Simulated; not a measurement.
# What PBE and CCSD(T) cost for AlH3F4

AlH3F4 has 8 atoms, and is taken here as neutral and with spin multiplicity 1. A run at the CCSD(T)/def2-TZVPP level (208 basis functions) took 24 s, on 4 threads of an Intel Xeon 6975P-C (Granite Rapids). Every run below took under a minute.

Neighbour distances: Al–F 1.64 to 1.83 Å, Al–H 1.66 Å, F–H 1.07 to 1.08 Å. No bond of normal length joins AlH2F3 and HF, which come within 1.13 Å. The geometry comes from a search for a transition state. Single points, run with an electronic-structure code. Each one ran with 4 threads of an Intel Xeon 6975P-C (Granite Rapids).

| Method | Basis | Energy (hartree) | Correlation energy (hartree) | HOMO–LUMO gap (eV) | Wall time | Notes |
| --- | --- | --- | --- | --- | --- | --- |
| LDA | def2-TZVPP (208 functions) | −640.38600 | – | – | 0.50 s |  |
| PBE-D4 | def2-TZVPP (208 functions) | −643.47043 | – | – | 0.75 s |  |
| B97M-V | def2-TZVPP (208 functions) | −643.77684 | – | – | 2.4 s |  |
| r²SCAN-D4 | def2-TZVPP (208 functions) | −643.80074 | – | – | 1.4 s |  |
| HF | STO-3G (32 functions) | −632.94324 | – | – | 0.10 s |  |
| B3LYP-D4 | def2-TZVPP (208 functions) | −644.02019 | – | – | 1.1 s |  |
| PBE0-D4 | def2-TZVPP (208 functions) | −643.48843 | – | 10.43 | 1.0 s |  |
| ωB97M-V | def2-TZVPP (208 functions) | −643.86302 | – | – | 2.6 s |  |
| PBE-QIDH | def2-TZVPP (208 functions) | −643.35915 | – | – | 1.8 s | 9 frozen orbitals |
| MP2 | def2-QZVPP (388 functions) | −643.05822 | −1.25650 | – | 6.5 s | 9 frozen orbitals |
| RPA@PBE | def2-TZVPP (208 functions) | −643.43125 | −1.72538 | – | 1.9 s | 9 frozen orbitals |
| CCSD(T) | def2-TZVPP (208 functions) | −642.96115 | −1.18690 | – | 24 s | 9 frozen orbitals |

On like hardware and at like settings, PBE-QIDH/def2-TZVPP took about 0.73 times as long as B97M-V/def2-TZVPP, RPA@PBE/def2-TZVPP about 0.79 times and CCSD(T)/def2-TZVPP about 9.8 times. A ratio under one can come from fewer iterations or a quieter host. No ratio to B97M-V/def2-TZVPP is drawn for MP2/def2-QZVPP, since the runs differ in settings.

The CCSD(T)/def2-TZVPP run was launched with `dft run in.yaml --threads 4 --pin off --events-out ev --progress --plain --max-ram 9574MiB`.

Times are wall-clock times, each measured once on a shared host, where other jobs can slow it. The program was a development build of December 2026, and later builds may differ in speed. Unless noted, its times include a search for a lower state from other starts. Results belong to these settings; their convergence is not shown here.
